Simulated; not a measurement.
# How long does PBE0 take for B2H2Cl2F2?

B2H2Cl2F2 (SMILES F[B-]1(F)[Cl+][BH2-][Cl+]1) has 8 atoms, and is taken here as neutral and with spin multiplicity 3, which need not be its ground state. A run at the PBE0/def2-SVPD level (156 basis functions) took 17 s, on 2 threads of an Arm Neoverse V2.

Neighbour distances: B–Cl 1.96 to 1.98 Å, B–F 1.32 Å, B–H 1.20 Å. Single point, run with an electronic-structure code. Settings: def2-SVPD (156 functions); unrestricted. PBE0 took 17 s on 2 threads of an Arm Neoverse V2. Result: energy −1169.89834 hartree.

Another geometry was used too. Neighbour distances: B–Cl 1.90 to 1.93 Å, B–F 1.33 Å, B–H 1.17 Å. Single point, computed with an electronic-structure code. Settings: def2-SVP (102 functions); unrestricted; no search from other starts. r²SCAN-D4 took 3.9 s on 2 threads of an Arm Neoverse V2. Result: energy −1170.25226 hartree.

The PBE0/def2-SVPD run was launched with `dft run input.yaml --threads 2 --pin off --max-ram 5220MiB --events-out events.jsonl --progress --plain --runs-dir runs`.

Each time is the wall time of a single run on a host shared with other jobs, which makes it rough. The program was a development build of December 2026, and later builds may differ in speed. Unless noted, its times include a search for a lower state from other starts. Results belong to these settings; their convergence is not shown here.
